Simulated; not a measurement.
# The cost of calculations on InH2Se

InH2Se has 4 atoms, and is taken here with a charge of −1 and with spin multiplicity 1. A run at the CCSD(T)/def2-TZVPPD level (147 basis functions) finished in 28 s, on 2 threads of an Arm Neoverse V2. Every run below took under a minute.

Neighbour distances: In–Se 2.76 Å, In–H 1.88 Å, Se–H 1.47 Å. Single points, run with an electronic-structure code. Settings: def2-TZVPPD (147 functions); core potential. Each run used 2 threads of an Arm Neoverse V2.

| Method | Energy (hartree) | Correlation energy (hartree) | HOMO–LUMO gap (eV) | Wall time | Notes |
| --- | --- | --- | --- | --- | --- |
| PBE-D4 | −2592.60645 | – | – | 1.4 s |  |
| r²SCAN-D4 | −2593.02297 | – | – | 2.7 s |  |
| B3LYP-D4 | −2593.08292 | – | – | 2.1 s |  |
| PBE0-D4 | −2592.68011 | – | 3.45 | 1.9 s |  |
| ωB97M-V | −2592.76811 | – | – | 7.5 s |  |
| CCSD(T) | −2590.87848 | −0.60438 | – | 28 s | 13 frozen orbitals |

With matching settings and hardware, r²SCAN-D4 took about 1.9 times as long as PBE-D4, ωB97M-V about 5.4 times and CCSD(T) about 20 times.

The CCSD(T) run was launched with `dft run in.yaml --threads 2 --pin off --events-out ev --progress --plain --max-ram 4352MiB`.

Each time is the wall time of a single run on a shared host, where other jobs can slow it. The program was a development build of December 2026, and later builds may differ in speed. Unless noted, its times include a search for a lower state from other starts. Results belong to these settings; their convergence is not shown here.
